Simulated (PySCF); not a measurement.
# C13H12 at 2 levels of theory: results, times and hardware

C13H12 (SMILES Cc1cccc(-c2ccccc2)c1) has 25 atoms, and is taken here as neutral and with spin multiplicity 1. An NMR calculation at the PBE0/pcSseg-1 level (281 basis functions) finished in 69 s in PySCF, on 2 threads of an AMD EPYC 7R43 (Zen 3). Every run below took under five minutes.

Neighbour distances: C–C 1.39 to 1.50 Å, C–H 1.09 to 1.10 Å. NMR calculations, computed with PySCF 2.14.0 (with in-house routines). Settings: pcSseg-1 (281 functions); density fitting. Each one ran with 2 threads of an AMD EPYC 7R43 (Zen 3).

| Method | Mean C shielding (ppm) | Mean H shielding (ppm) | HOMO–LUMO gap (eV) | Wall time | Notes |
| --- | --- | --- | --- | --- | --- |
| PBE | 54.3 | 25.07 | 3.91 | 96 s |  |
| PBE0 | 56.6 | 25.03 | 5.62 | 69 s | also field gradients |

No cost ratio is given, since the runs differ in settings.

Times are wall-clock times, each measured once on a shared host, where other jobs can slow it. Results belong to these settings; their convergence is not shown here.
